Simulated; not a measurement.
# How long does CCSD(T) take for CH4MoO4?

CH4MoO4 (SMILES C[O][Mo](=[O])(=[O])[OH]) has 10 atoms, and is taken here as neutral and with spin multiplicity 1. A run at the CCSD(T)/def2-TZVPP level (267 basis functions) needed 7.8 min, on 4 threads of an Arm Neoverse V2.

Neighbour distances: Mo–O 1.68 to 1.87 Å, C–O 1.41 Å, O–H 0.96 Å, C–H 1.09 Å. Single points, computed with an electronic-structure code. Settings: core potential. Each run used 4 threads of an Arm Neoverse V2.

| Method | Basis | Energy (hartree) | Correlation energy (hartree) | HOMO–LUMO gap (eV) | Dipole (D) | Wall time | Notes |
| --- | --- | --- | --- | --- | --- | --- | --- |
| LDA | def2-TZVPP (267 functions) | −407.34865 | – | 4.64 | – | 1.9 s |  |
| BLYP-D4 | def2-TZVPP (267 functions) | −409.91358 | – | 4.62 | – | 2.6 s |  |
| B97M-V | def2-TZVPP (267 functions) | −409.86346 | – | 5.19 | – | 12 s |  |
| r²SCAN-D4 | def2-TZVPP (267 functions) | −409.83367 | – | 5.05 | 3.04 | 5.5 s | also forces |
| HSE06-D4 | def2-TZVPP (267 functions) | −409.54532 | – | 6.23 | – | 3.5 s |  |
| PBE0-D4 | def2-TZVPP (267 functions) | −409.56123 | – | 7.01 | – | 3.2 s |  |
| r²SCAN0-D4 | def2-TZVPP (267 functions) | −409.69129 | – | 7.30 | – | 5.5 s |  |
| PBE-QIDH | def2-TZVPP (267 functions) | −409.44918 | – | – | – | 6.5 s | 5 frozen orbitals |
| MP2 | def2-QZVPP (486 functions) | −409.31300 | −1.88490 | – | – | 22 s | 5 frozen orbitals |
| RPA@PBE | def2-TZVPP (267 functions) | −409.81261 | −2.51014 | – | – | 7.0 s | 5 frozen orbitals |
| CCSD(T) | def2-TZVPP (267 functions) | −409.17448 | −1.76754 | – | – | 7.8 min | 5 frozen orbitals |

With matching settings and hardware, PBE-QIDH/def2-TZVPP took about 3.4 times as long as LDA/def2-TZVPP, RPA@PBE/def2-TZVPP about 3.7 times and CCSD(T)/def2-TZVPP about 240 times. No ratio to LDA/def2-TZVPP is drawn for r²SCAN-D4/def2-TZVPP or MP2/def2-QZVPP, since the runs differ in settings.

The CCSD(T)/def2-TZVPP run was launched with `dft run in.yaml --threads 4 --pin off --events-out ev --progress --plain --max-ram 11315MiB`.

Times are wall-clock times, each measured once on a shared host, where other jobs can slow it. The program was a development build of December 2026, and later builds may differ in speed. Unless noted, its times include a search for a lower state from other starts. The results hold for the settings shown, and need not be converged.
